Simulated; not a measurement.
# HfAl2Pb4 at 2 levels of theory: results, times and hardware

The system is a crystal of composition HfAl2Pb4. A run at the r²SCAN level (7 atoms, 12×12×2 k mesh) took 86 s, on 1 thread of an Arm Neoverse V1.

Cell: 7 atoms, space group P3m1, edges of 3.404, 3.404 and 18.378 Å, angles of 90°, 90° and 120°, 26.34 Å³ per atom. Single points with forces and stress, run with an electronic-structure code. Settings: no spin polarisation. Each run used 1 thread of an Arm Neoverse V1.
- PBE (plane waves to 420 eV with PAW; 6×6×2 mesh): 15 s; no gap, pressure 0.4 GPa, largest force 0.191 eV/Å
- r²SCAN (plane waves to 500 eV with PAW; 12×12×2 mesh): 86 s; no gap, pressure −1.5 GPa, largest force 0.083 eV/Å

No ratio is drawn from the two times, since the runs differ in settings.

The r²SCAN run was launched with `dft run input.yaml --threads 1 --pin off --max-ram 2560MiB --backend cpu --events-out ev --progress --plain --runs-dir out`.

Times are wall-clock times, each measured once on a host shared with other jobs, which makes it rough. The times of the program are those of a development build of December 2026. Results belong to these settings; their convergence is not shown here.
